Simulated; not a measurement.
# Timings for CHN2: PBE, CCSDT(Q) and more

CHN2 has 4 atoms, and is taken here as neutral and with spin multiplicity 6, which need not be its ground state. A run at the CCSDT(Q)/cc-pVDZ level (47 basis functions) took 3.0 min, on 1 thread of an AMD EPYC. Every run below took under five minutes.

Neighbour distances: N–N 1.32 Å, C–N 1.32 Å, N–H 1.03 Å. Single points, run with an electronic-structure code. Each run used 1 thread of an AMD EPYC.

| Method | Basis | Energy (hartree) | Correlation energy (hartree) | Wall time | Notes |
| --- | --- | --- | --- | --- | --- |
| PBE | cc-pVDZ (47 functions) | −147.63505 | – | 4.3 s | unrestricted |
| r²SCAN | cc-pVDZ (47 functions) | −147.75040 | – | 8.5 s | unrestricted |
| HF | cc-pVDZ (47 functions) | −147.08126 | – | 2.7 s | unrestricted |
| B3LYP | cc-pVDZ (47 functions) | −147.80647 | – | 4.0 s | unrestricted |
| PBE0 | cc-pVDZ (47 functions) | −147.65077 | – | 4.1 s | unrestricted |
| ωB97M-V | cc-pVDZ (47 functions) | −147.75557 | – | 13 s | unrestricted |
| PBE-QIDH | cc-pVDZ (47 functions) | −147.59189 | – | 8.1 s | 3 frozen orbitals; unrestricted |
| RPA@PBE | cc-pVDZ (47 functions) | −147.58951 | −0.53681 | 8.0 s | 3 frozen orbitals; unrestricted |
| SC-NEVPT2(5,9) | 6-31G (29 functions) | −147.19493 | – | 4.0 s | frozen core; restricted open-shell; no search from other starts |
| CCSD(T) | cc-pVDZ (47 functions) | −147.43084 | −0.34958 | 7.0 s | 3 frozen orbitals; unrestricted |
| CCSDT(Q) | cc-pVDZ (47 functions) | −147.43237 | −0.35111 | 3.0 min | 3 frozen orbitals; unrestricted |

No ratio to PBE/cc-pVDZ is drawn for the higher levels, because of different settings or searches for a lower state. CCSDT(Q)/cc-pVDZ lies 1.53 millihartree below CCSD(T)/cc-pVDZ. A busy host probably lengthened several of these runs.

The CCSDT(Q)/cc-pVDZ run was launched with `dft run in.yaml --threads 1 --pin off --events-out ev --progress --plain --max-ram 2393MiB`.

Times are wall-clock times, each measured once on a host shared with other jobs, which makes it rough. The times of the program are those of a development build of December 2026. Unless noted, its times include a search for a lower state from other starts. Results belong to these settings; their convergence is not shown here.
